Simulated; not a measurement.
# How long does CCSD(T) take for C2H6BFSi?

C2H6BFSi (SMILES B[SiH](F)C=C) has 11 atoms, and is taken here as neutral and with spin multiplicity 1. A run at the CCSD(T)/def2-TZVPP level (250 basis functions) took 2.3 min, on 4 threads of an Arm Neoverse V1.

Neighbour distances include: Si–F 1.61 Å, Si–C 1.86 Å, B–Si 2.00 Å, C–C 1.33 Å. Single points, run with an electronic-structure code. Each run used 4 threads of an Arm Neoverse V1.

| Method | Basis | Energy (hartree) | Correlation energy (hartree) | HOMO–LUMO gap (eV) | Dipole (D) | Wall time | Notes |
| --- | --- | --- | --- | --- | --- | --- | --- |
| PBE-D4 | def2-TZVPP (250 functions) | −493.70063 | – | 3.09 | 1.46 | 2.6 s | also forces |
| r²SCAN-D4 | def2-TZVPP (250 functions) | −493.96425 | – | 3.65 | 1.48 | 5.0 s | also forces |
| B3LYP-D4 | def2-TZVPP (250 functions) | −494.14769 | – | 4.82 | 1.50 | 4.7 s | also forces |
| PBE0-D4 | def2-TZVPP (250 functions) | −493.74885 | – | 5.23 | – | 3.0 s |  |
| ωB97X-V | def2-TZVPP (250 functions) | −493.99244 | – | 9.75 | – | 8.0 s |  |
| B2PLYP | def2-TZVPP (250 functions) | −493.82694 | – | – | – | 6.0 s | 9 frozen orbitals |
| MP2 | def2-QZVPP (478 functions) | −493.25919 | −0.84651 | – | – | 21 s | 9 frozen orbitals |
| CCSD(T) | def2-TZVPP (250 functions) | −493.25926 | −0.86521 | – | – | 2.3 min | 9 frozen orbitals |

At the same numerical settings on the same kind of machine, r²SCAN-D4/def2-TZVPP took about 2.0 times as long as PBE-D4/def2-TZVPP, and B3LYP-D4/def2-TZVPP about 1.8 times. No ratio to PBE-D4/def2-TZVPP is drawn for the other higher levels, since the runs differ in settings.

The CCSD(T)/def2-TZVPP run was launched with `dft run in.yaml --threads 4 --pin off --events-out ev --progress --plain --max-ram 10444MiB`.

Times are wall-clock times, each measured once on a host shared with other jobs, which makes it rough. The program was a development build of December 2026, and later builds may differ in speed. Unless noted, its times include a search for a lower state from other starts. Results belong to these settings; their convergence is not shown here.
